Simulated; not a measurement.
The cost of calculations on BH2Se

BH2Se has 4 atoms, and is taken here as neutral and with spin multiplicity 2. A run at the CCSD(T)/def2-TZVPP level (107 basis functions) took 27 s, on 2 threads of an Arm Neoverse V2. Every run below took under a minute.

Neighbour distances: B–Se 2.15 Å, Se–H 1.49 Å. Single points, run with an electronic-structure code. Settings: def2-TZVPP (107 functions); unrestricted. Hardware for each run: 2 threads of an Arm Neoverse V2.

Method     Energy (hartree)  Correlation energy (hartree)  Wall time  Notes
PBE-D4     −2427.02215       –                             2.9 s
r²SCAN-D4  −2427.39390       –                             13 s
B3LYP-D4   −2427.46885       –                             3.2 s
PBE0-D4    −2427.10121       –                             4.9 s
ωB97M-V    −2427.26340       –                             20 s
CCSD(T)    −2425.91836       −0.39770                      27 s       10 frozen orbitals

No ratio to PBE-D4 is drawn for the higher levels, because of different settings or searches for a lower state. ⟨S²⟩ of the unrestricted determinant reaches 1.01, against 0.75 for a pure spin state. The T1 diagnostic reaches 0.046, so coupled cluster is less dependable here than usual.

The CCSD(T) run was launched with:
    dft run in.yaml --threads 2 --pin off --events-out ev --progress --plain --max-ram 4352MiB

Each time is the wall time of a single run on a shared host, where other jobs can slow it. The times of the program are those of a development build of December 2026. Unless noted, its times include a search for a lower state from other starts. Results belong to these settings; their convergence is not shown here.
